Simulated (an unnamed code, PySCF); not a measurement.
# The cost of calculations on SiNH2F3

SiNH2F3 has 7 atoms, and is taken here as neutral and with spin multiplicity 1. A run at the CCSD(T)/def2-TZVPP level (194 basis functions) took 37 s in the unnamed code, on 4 threads of an Intel Xeon Platinum 8259CL (Cascade Lake).

Neighbour distances: Si–F 1.57 to 1.58 Å, Si–N 1.67 Å, N–H 1.01 Å. The geometry need not be a minimum. Single points, run with the unnamed code. Each one ran with 4 threads of an Intel Xeon Platinum 8259CL (Cascade Lake).

| Method | Basis | Energy (hartree) | Correlation energy (hartree) | HOMO–LUMO gap (eV) | Wall time | Notes |
| --- | --- | --- | --- | --- | --- | --- |
| LDA | def2-TZVPP (194 functions) | −641.89998 | – | – | 0.90 s |  |
| PBE-D4 | def2-TZVPP (194 functions) | −644.90401 | – | – | 1.4 s |  |
| B97M-V | def2-TZVPP (194 functions) | −645.21377 | – | – | 4.1 s |  |
| r²SCAN-D4 | def2-TZVPP (194 functions) | −645.23170 | – | – | 2.1 s |  |
| B3LYP-D4 | def2-TZVPP (194 functions) | −645.43229 | – | – | 1.7 s |  |
| PBE0-D4 | def2-TZVPP (194 functions) | −644.93642 | – | 9.13 | 1.8 s |  |
| ωB97M-V | def2-TZVPP (194 functions) | −645.30144 | – | – | 4.0 s |  |
| B2PLYP | def2-TZVPP (194 functions) | −645.09469 | – | – | 2.9 s | 9 frozen orbitals |
| MP2 | def2-QZVPP (358 functions) | −644.50142 | −1.16864 | – | 9.0 s | 9 frozen orbitals |
| RPA@PBE | def2-TZVPP (194 functions) | −644.85526 | −1.61126 | – | 2.7 s | 9 frozen orbitals |
| CCSD(T) | def2-TZVPP (194 functions) | −644.41688 | −1.11159 | – | 37 s | 9 frozen orbitals |

On like hardware and at like settings, B2PLYP/def2-TZVPP took about 2.2 times as long as PBE-D4/def2-TZVPP, RPA@PBE/def2-TZVPP about 2.0 times and CCSD(T)/def2-TZVPP about 27 times. No ratio to PBE-D4/def2-TZVPP is drawn for MP2/def2-QZVPP, since the runs differ in settings.

Another geometry was used too. Neighbour distances: Si–F 1.57 to 1.58 Å, Si–N 1.67 Å, N–H 1.00 Å. Single points, computed with PySCF 2.14.0. Settings: density fitting. Hardware for each run: 1 thread of an Intel Xeon at 2.6 GHz (Ice Lake).

| Method | Basis | Energy (hartree) | Correlation energy (hartree) | HOMO–LUMO gap (eV) | Dipole (D) | Notes |
| --- | --- | --- | --- | --- | --- | --- |
| PBE-D4 | def2-TZVPP (194 functions) | −644.90409 | – | 6.66 | 2.78 |  |
| r²SCAN-D4 | def2-TZVPP (194 functions) | −645.23177 | – | 7.77 | 2.81 |  |
| PBE0-D4 | def2-TZVPP (194 functions) | −644.93647 | – | 9.12 | 2.86 |  |
| PBE-QIDH | def2-TZVPP (194 functions) | −644.81595 | – | – | – | 9 frozen orbitals |
| MP2 | def2-TZVPP (194 functions) | −644.37467 | −1.06949 | – | – | 9 frozen orbitals |
| CCSD(T) | def2-SVP (84 functions) | −643.56311 | −0.84176 | – | – | 9 frozen orbitals |

Neighbour distances at the start: Si–F 1.57 to 1.58 Å, Si–N 1.68 Å, N–H 1.01 Å. Geometry optimisation, computed with the unnamed code. Settings: def2-TZVP (173 functions). PBE0-D4 took 30 s on one NVIDIA H100 GPU and 4 threads of an AMD EPYC 7R13 (Zen 3). Result: energy −644.93444 hartree, dipole 2.87 D.

Neighbour distances: Si–F 1.57 to 1.58 Å, Si–N 1.67 Å, N–H 1.01 Å. The geometry need not be a minimum. Single points, computed with the unnamed code. Settings: def2-TZVPP (194 functions).

| Method | Energy (hartree) | Correlation energy (hartree) | Wall time | Hardware | Notes |
| --- | --- | --- | --- | --- | --- |
| PBE-D4 | −644.90400 | – | 1.0 s | 4 threads, AMD EPYC 7R13 (Zen 3) |  |
| CCSD(T) | −644.41687 | −1.11157 | 2.1 s | 1 × NVIDIA H100 + 4 threads, AMD EPYC 7R13 (Zen 3) | 9 frozen orbitals |

No cost ratio is given, since the runs differ in hardware.

The CCSD(T)/def2-TZVPP (CPU) run was launched with `dft run in.yaml --threads 4 --pin off --events-out ev --progress --plain --max-ram 9574MiB`.

Each time is the wall time of a single run on a host shared with other jobs, which makes it rough. Other jobs may have used the GPU too. The unnamed code was a development build of December 2026, and later builds may differ in speed. Unless noted, its times include a search for a lower state from other starts. The results hold for the settings shown, and need not be converged.
